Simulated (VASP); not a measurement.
# What PBE and r²SCAN cost for CoBr4

The system is a crystal of composition CoBr4. A run at the r²SCAN level (5 atoms, 8×8×8 k mesh) finished in 34 min in VASP, with 1 MPI rank on an Intel Xeon (Emerald Rapids).

Cell: 5 atoms, space group I-43m, edges of 6.714 Å, angles of 109.5°, 46.60 Å³ per atom. Single points with forces, stress and populations, run with VASP 6.6.1. Settings: an 8×8×8 k mesh; spin-polarised.

| Method | Basis | Gap (eV) | Pressure (GPa) | Largest force (eV/Å) | Net moment (μB) | Wall time | Hardware | Notes |
| --- | --- | --- | --- | --- | --- | --- | --- | --- |
| PBE | PAW (Br, Co), 600 eV | 0.28 | 0.0 | 0.001 | 5.00 | 12 min | 1 MPI rank, Intel Xeon |  |
| r²SCAN | PAW (Br, Co), 660 eV | 0.51 | −0.8 | 0.220 | 5.00 | 34 min | 1 MPI rank, Intel Xeon (Emerald Rapids) | also fields on a grid |

No ratio is drawn from the two times, since the runs differ in hardware and settings. The time of r²SCAN includes a first step with PBE, which took 10 min.

Each step of the r²SCAN run was launched with `mpirun -np 1 vasp_std > vasp.out`.

Each time is the wall time of a single run on a shared host, where other jobs can slow it. Gaps are read on the k mesh, which can miss the band edges. The results hold for the settings shown, and need not be converged.
